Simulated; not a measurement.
# Timings for CH6BFGeSi: ωB97M-V and PBE0-DH

CH6BFGeSi has 11 atoms, and is taken here with a charge of +1 and with spin multiplicity 2. A run at the PBE0-DH/def2-SVPD level (173 basis functions) took 21 s, on 4 threads of an Arm Neoverse V1.

Neighbour distances include: Ge–F 1.74 Å, Ge–C 2.36 Å, B–Ge 1.97 Å, B–Si 1.99 Å. Single point with forces, run with an electronic-structure code. Settings: def2-SVPD (173 functions); unrestricted; density fitting. PBE0-DH (17 frozen orbitals) took 21 s on 4 threads of an Arm Neoverse V1. Result: energy −2531.36362 hartree.

Another geometry was used too. Neighbour distances include: Ge–F 1.94 Å, Ge–C 2.32 Å, B–Ge 1.76 Å, B–Si 1.92 Å. The geometry need not be a minimum. Single point, computed with an electronic-structure code. Settings: x2c-TZVPPall (267 functions); unrestricted. ωB97M-V took 92 s on 4 threads of an Arm Neoverse V1. Result: energy −2554.77306 hartree.

The PBE0-DH/def2-SVPD run was launched with `dft run in.yaml --threads 4 --pin off --events-out ev --progress --plain --max-ram 10444MiB`.

Each time is the wall time of a single run on a shared host, where other jobs can slow it. The times of the program are those of a development build of December 2026. Unless noted, its times include a search for a lower state from other starts. The results hold for the settings shown, and need not be converged.
